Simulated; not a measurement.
# CaMgH4: results and run times by method

The system is a crystal of composition CaMgH4. A relaxation of cell and atoms at the r²SCAN+rVV10 level (6 atoms, 6×6×6 k mesh) finished in 55 s, on 2 threads of an Arm Neoverse V2. Every run below took under a minute.

Starting cell: 6 atoms, space group P2/m, edges of 5.069, 3.545 and 3.651 Å, angles of 90°, 96.2° and 90°, 10.87 Å³ per atom. Relaxation of cell and atoms, run with an electronic-structure code. Settings: plane waves to 500 eV with PAW; a 6×6×6 k mesh; no spin polarisation. r²SCAN+rVV10 took 55 s on 2 threads of an Arm Neoverse V2. Result: relaxed volume 11.42 Å³/atom, gap 0.53 eV.

Starting cell: 6 atoms, edges of 5.291, 3.128 and 5.291 Å, angles of 90°, 103.9° and 90°, 14.17 Å³ per atom. Relaxation of cell and atoms, run with an electronic-structure code. Further output: fields on a grid. Settings: plane waves to 420 eV with PAW; a 4×6×4 k mesh; no spin polarisation. PBEsol took 31 s on 2 threads of an Arm Neoverse V2. Result: relaxed volume 10.87 Å³/atom, no gap.

The r²SCAN+rVV10 run was launched with `dft run input.yaml --threads 2 --pin off --max-ram 2211MiB --backend cpu --events-out ev --progress --plain --runs-dir out`.

Each time is the wall time of a single run on a shared host, where other jobs can slow it. The times of the program are those of a development build of December 2026. Gaps are read on the k mesh, which can miss the band edges. Results belong to these settings; their convergence is not shown here.
